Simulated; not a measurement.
# IBr2 at 3 levels of theory: results, times and hardware

IBr2 has 3 atoms, and is taken here as neutral and with spin multiplicity 2. A run at the PBE0-D4/def2-TZVPD level (173 basis functions) finished in 32 s, on 4 threads of an Arm Neoverse V1, building on an earlier run. Every run below took under five minutes.

Neighbour distances: I–Br 2.72 Å. Single points, computed with an electronic-structure code. Settings: def2-TZVPD (173 functions); unrestricted; no search from other starts; core potential; started from an earlier run. Each one ran with 4 threads of an Arm Neoverse V1.
- PBE-D4: 16 s; energy −5445.24325 hartree
- r²SCAN-D4: 1.7 min; energy −5446.09890 hartree
- PBE0-D4: 32 s; energy −5445.42351 hartree

No ratio to PBE-D4 is drawn for r²SCAN-D4 or PBE0-D4, because of a start from an earlier run.

The PBE0-D4 run was launched with `dft run in.yaml --threads 4 --pin off --events-out ev --progress --plain --max-ram 3916MiB`.

Each time is the wall time of a single run on a host shared with other jobs, which makes it rough. The times of the program are those of a development build of December 2026. The results hold for the settings shown, and need not be converged.
